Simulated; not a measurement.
# ReO2: results and run times by method

ReO2 has 3 atoms, and is taken here as neutral and with spin multiplicity 4, which need not be its ground state. A run at the CCSD(T)/def2-TZVPP level (118 basis functions) finished in 16 s, on 2 threads of an Intel Xeon Platinum 8375C (Ice Lake), building on an earlier run. Every run below took under a minute.

Neighbour distances: Re–O 1.70 Å. Single points, run with an electronic-structure code. Settings: unrestricted; no search from other starts; core potential; started from an earlier run. Hardware for each run: 2 threads of an Intel Xeon Platinum 8375C (Ice Lake).

| Method | Basis | Energy (hartree) | Correlation energy (hartree) | Wall time | Notes |
| --- | --- | --- | --- | --- | --- |
| PBE-D4 | def2-TZVP (102 functions) | −228.71608 | – | 1.2 s |  |
| revPBE-D4 | def2-TZVP (102 functions) | −228.86115 | – | 1.3 s |  |
| r²SCAN-D4 | def2-TZVP (102 functions) | −228.78641 | – | 2.5 s |  |
| BHLYP-D4 | def2-TZVP (102 functions) | −228.56501 | – | 1.9 s |  |
| r²SCANh-D4 | def2-TZVP (102 functions) | −228.74250 | – | 2.8 s |  |
| ωB97X-V | def2-TZVP (102 functions) | −228.69111 | – | 4.4 s |  |
| PBE-QIDH | def2-TZVP (102 functions) | −228.46775 | – | 3.3 s | 2 frozen orbitals |
| MP2 | def2-TZVP (102 functions) | −228.18172 | −0.87435 | 1.2 s | 2 frozen orbitals |
| RPA@PBE | def2-TZVP (102 functions) | −228.46824 | −1.22776 | 2.2 s | 2 frozen orbitals |
| CCSD(T) | def2-TZVPP (118 functions) | −228.27696 | −0.96214 | 16 s | 2 frozen orbitals |

No ratio to PBE-D4/def2-TZVP is drawn for the higher levels, because of different settings or a start from an earlier run. ⟨S²⟩ of the unrestricted determinant reaches 3.91, against 3.75 for a pure spin state.

The CCSD(T)/def2-TZVPP run was launched with `dft run in.yaml --threads 2 --pin off --events-out ev --progress --plain --max-ram 4352MiB`.

Each time is the wall time of a single run on a host shared with other jobs, which makes it rough. The program was a development build of December 2026, and later builds may differ in speed. Results belong to these settings; their convergence is not shown here.
